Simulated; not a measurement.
# How long does r²SCAN take for C4H11NOSi?

C4H11NOSi (SMILES C=C(O[SiH3])N(C)C) has 18 atoms, and is taken here as neutral and with spin multiplicity 1. A run at the r²SCAN-D4/def2-SVP level (157 basis functions) needed 2.7 s, on 4 threads of an Arm Neoverse V1.

Neighbour distances include: Si–O 1.62 Å, C–O 1.36 Å, C–N 1.39 to 1.45 Å, C–C 1.33 Å. Single points, run with an electronic-structure code. Hardware for each run: 4 threads of an Arm Neoverse V1.

| Method | Basis | Energy (hartree) | Wall time | Notes |
| --- | --- | --- | --- | --- |
| r²SCAN-D4 | def2-SVP (157 functions) | −578.00297 | 2.7 s | no search from other starts |
| HF | STO-3G (50 functions) | −569.18355 | 0.27 s |  |

No cost ratio is given, since the runs differ in settings.

The r²SCAN-D4/def2-SVP run was launched with `dft run input.yaml --threads 4 --pin off --max-ram 7830MiB --events-out events.jsonl --progress --plain --runs-dir runs`.

Each time is the wall time of a single run on a shared host, where other jobs can slow it. The program was a development build of December 2026, and later builds may differ in speed. Unless noted, its times include a search for a lower state from other starts. Results belong to these settings; their convergence is not shown here.
